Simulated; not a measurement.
K7Ta7SnO24: results and run times by method

The system is a supercell of composition K7Ta7SnO24 with a charge of +1 per cell. A run at the HSE06 level (39 atoms, 1×1×1 shifted k mesh) finished in 32 s, on one NVIDIA H100 GPU and 4 threads of an AMD EPYC 7R13 (Zen 3). Every run below took under five minutes.

Cell: 39 atoms, edges of 7.971 Å, angles of 90°, 12.99 Å³ per atom. Single point with forces, populations and analysis of states, run with an electronic-structure code. Settings: plane waves to 420 eV with PAW; a 1×1×1 shifted k mesh; spin-polarised; symmetry off. HSE06 took 32 s on one NVIDIA H100 GPU and 4 threads of an AMD EPYC 7R13 (Zen 3). Result: gap 0.61 eV, largest force 0.390 eV/Å, net moment 3.00 μB.

At one k point in this cell, the results of HSE06 may be off.

Starting cell: 39 atoms, edges of 7.971 Å, angles of 90°, 12.99 Å³ per atom. Its atoms' positions may differ from those above. Relaxation of the atoms, computed with an electronic-structure code. Further output: populations and fields on a grid. Settings: plane waves to 420 eV with PAW; a 1×1×1 shifted k mesh; spin-polarised; symmetry off. PBEsol took 70 s on one NVIDIA H100 GPU and 4 threads of an AMD EPYC 7R13 (Zen 3). Result: gap 0.07 eV, net moment 3.00 μB.

The HSE06 run was launched with:
    dft run in.yaml --threads 4 --pin off --max-ram 42750MiB --runs-dir r --events-out ev --progress --plain --backend cuda --devices 0, --max-vram 37GiB

Times are wall-clock times, each measured once on a host shared with other jobs, which makes it rough. Other jobs may have used the GPU too. The program was a development build of December 2026, and later builds may differ in speed. With spin, its times can include a search for a lower state. Gaps lie between the cell's highest filled and lowest empty level on the k mesh. The 1×1×1 mesh is coarse, and a denser one would cost more. The results hold for the settings shown, and need not be converged.
